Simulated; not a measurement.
# Timings for WH6Cl2: PBE and PBE0

WH6Cl2 has 9 atoms, and is taken here as neutral and with spin multiplicity 1. A geometry optimisation at the PBE0-D4/def2-SVP level (98 basis functions) needed 41 s, on 2 threads of an Intel Xeon Platinum 8259CL (Cascade Lake).

Neighbour distances at the start: W–Cl 2.24 Å, W–H 1.67 to 1.71 Å, Cl–H 1.34 Å. No bond of normal length joins WH5Cl and HCl, which come within 1.86 Å. Geometry optimisation, computed with an electronic-structure code. Settings: def2-SVP (98 functions); core potential. PBE0-D4 took 41 s on 2 threads of an Intel Xeon Platinum 8259CL (Cascade Lake). Result: energy −990.45973 hartree, dipole 2.01 D.

Neighbour distances at the start: W–Cl 2.33 Å, W–H 1.67 to 1.72 Å, Cl–H 1.34 Å. No bond of normal length joins WH5Cl and HCl, which come within 1.86 Å. Geometry optimisation, computed with an electronic-structure code. Settings: def2-SVP (98 functions); core potential. PBE took 12 s on 2 threads of an AMD EPYC 9R45 (Zen 5). Result: energy −990.39126 hartree, dipole 2.25 D.

The PBE0-D4 run was launched with `dft run input.yaml --threads 2 --pin off --max-ram 3072MiB --backend cpu --events-out ev --progress --plain --runs-dir out`.

Each time is the wall time of a single run on a shared host, where other jobs can slow it. The times of the program are those of a development build of December 2026. Unless noted, its times include a search for a lower state from other starts. Results belong to these settings; their convergence is not shown here.
